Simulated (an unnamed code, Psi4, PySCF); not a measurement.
# Timings for C4F6: PBE, CCSD(T) and more

C4F6 (SMILES FC(F)=C(F)C(F)=C(F)F) has 10 atoms, and is taken here as neutral and with spin multiplicity 1. A run at the CCSD(T)/def2-TZVPP level (310 basis functions) took 17 s in the unnamed code, on one NVIDIA H100 GPU and 2 threads of an AMD EPYC 7R13 (Zen 3).

Neighbour distances: C–F 1.30 to 1.34 Å, C–C 1.33 to 1.45 Å. Single points, computed with the unnamed code. Hardware for each run: one NVIDIA H100 GPU and 2 threads of an AMD EPYC 7R13 (Zen 3).

| Method | Basis | Energy (hartree) | Correlation energy (hartree) | HOMO–LUMO gap (eV) | Dipole (D) | Wall time | Notes |
| --- | --- | --- | --- | --- | --- | --- | --- |
| BLYP-D4 | def2-TZVPP (310 functions) | −751.65382 | – | 3.98 | – | 8.0 s |  |
| revPBE-D4 | def2-TZVPP (310 functions) | −751.50341 | – | 4.02 | – | 9.0 s |  |
| B97M-V | def2-TZVPP (310 functions) | −751.50738 | – | 4.53 | – | 9.5 s |  |
| r²SCAN-D4 | def2-TZVPP (310 functions) | −751.39465 | – | 4.35 | 0.27 | 11 s | also forces |
| HSE06-D4 | def2-TZVPP (310 functions) | −750.94945 | – | 5.36 | – | 8.0 s |  |
| PBE0-D4 | def2-TZVPP (310 functions) | −750.98064 | – | 6.13 | – | 8.5 s |  |
| r²SCAN0-D4 | def2-TZVPP (310 functions) | −751.28650 | – | 6.37 | – | 6.0 s |  |
| PBE-QIDH | def2-TZVPP (310 functions) | −750.86355 | – | – | – | 9.5 s | 10 frozen orbitals |
| MP2 | def2-QZVPP (570 functions) | −750.61540 | −2.26222 | – | – | 8.0 s | 10 frozen orbitals |
| RPA@PBE | def2-TZVPP (310 functions) | −751.30439 | −3.11188 | – | – | 7.5 s | 10 frozen orbitals |
| CCSD(T) | def2-TZVPP (310 functions) | −750.48507 | −2.16386 | – | – | 17 s | 10 frozen orbitals |

No ratio to BLYP-D4/def2-TZVPP is drawn for the higher levels, because of different settings or a GPU on a shared host.

Neighbour distances: C–F 1.30 to 1.34 Å, C–C 1.33 to 1.45 Å. Single points, run with Psi4 1.11. Settings: def2-SVP (140 functions). Each run used 1 thread of an Intel Xeon 6975P-C (Granite Rapids).

| Method | Energy (hartree) | Correlation energy (hartree) | HOMO–LUMO gap (eV) | Dipole (D) | Notes |
| --- | --- | --- | --- | --- | --- |
| revPBE | −750.57836 | – | 4.00 | 0.25 |  |
| M06-L | −750.71780 | – | 4.42 | 0.28 |  |
| HF | −747.39370 | – | 12.86 | 0.32 |  |
| B3LYP | −750.80470 | – | 5.67 | 0.25 |  |
| B2PLYP | −750.21083 | – | – | – | 10 frozen orbitals; density fitting for correlation |
| MP2 | −748.98653 | −1.59283 | – | – | 10 frozen orbitals |
| MP3 | −748.99590 | −1.60220 | – | – | 10 frozen orbitals |

Another geometry was used too. Neighbour distances: C–F 1.30 to 1.33 Å, C–C 1.33 to 1.45 Å. Single points, run with PySCF 2.14.0. Settings: density fitting. Each run used 2 threads of an Intel Xeon Platinum 8259CL (Cascade Lake).

| Method | Basis | Energy (hartree) | Correlation energy (hartree) | HOMO–LUMO gap (eV) | Notes |
| --- | --- | --- | --- | --- | --- |
| PBE-D4 | def2-TZVPP (310 functions) | −750.99218 | – | 3.89 |  |
| r²SCAN-D4 | def2-TZVPP (310 functions) | −751.39483 | – | 4.24 |  |
| B3LYP-D4 | def2-TZVPP (310 functions) | −751.72387 | – | 5.54 |  |
| B2PLYP | def2-TZVPP (310 functions) | −751.27066 | – | – | 10 frozen orbitals |
| MP2 | def2-TZVPP (310 functions) | −750.39774 | −2.07698 | – | 10 frozen orbitals |
| CCSD(T) | def2-SVP (140 functions) | −749.05492 | −1.66236 | – | 10 frozen orbitals |

The CCSD(T)/def2-TZVPP run was launched with `dft run in.yaml --threads 2 --pin off --events-out ev --progress --plain --max-ram 32768MiB --backend cuda --devices 0, --max-vram 18GiB`.

Each time is the wall time of a single run on a host shared with other jobs, which makes it rough. Other jobs may have used the GPU too. The unnamed code was a development build of December 2026, and later builds may differ in speed. Unless noted, its times include a search for a lower state from other starts. Results belong to these settings; their convergence is not shown here.
